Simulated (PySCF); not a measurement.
# B2P2H7F at 5 levels of theory: results, times and hardware

B2P2H7F (SMILES F[BH-]1[PH2+][BH2-][PH2+]1) has 12 atoms, and is taken here as neutral and with spin multiplicity 1. An NMR calculation at the B3LYP/pcSseg-2 level (292 basis functions) finished in 61 s in PySCF, on 1 thread of an Arm Neoverse N1. Every run below took under five minutes.

Neighbour distances: B–P 1.97 to 2.01 Å, B–F 1.36 Å, P–H 1.42 Å, B–H 1.21 to 1.23 Å. NMR calculations, computed with PySCF 2.14.0 (with in-house routines). Settings: pcSseg-2 (292 functions); density fitting. Hardware for each run: 1 thread of an Arm Neoverse N1.
- KT2: 88 s; mean H shielding 27.50 ppm, HOMO–LUMO gap 5.20 eV
- PBE: 77 s; mean H shielding 27.49 ppm, HOMO–LUMO gap 5.15 eV
- B3LYP: 61 s; mean H shielding 27.87 ppm, HOMO–LUMO gap 6.85 eV
- CAM-B3LYP: 83 s; mean H shielding 27.87 ppm, HOMO–LUMO gap 9.59 eV
- PBE0: 62 s; mean H shielding 27.67 ppm, HOMO–LUMO gap 7.25 eV

With matching settings and hardware, PBE0 took about 0.80 times as long as PBE. A ratio under one can come from fewer iterations or a quieter host.

Each time is the wall time of a single run on a shared host, where other jobs can slow it. Results belong to these settings; their convergence is not shown here.
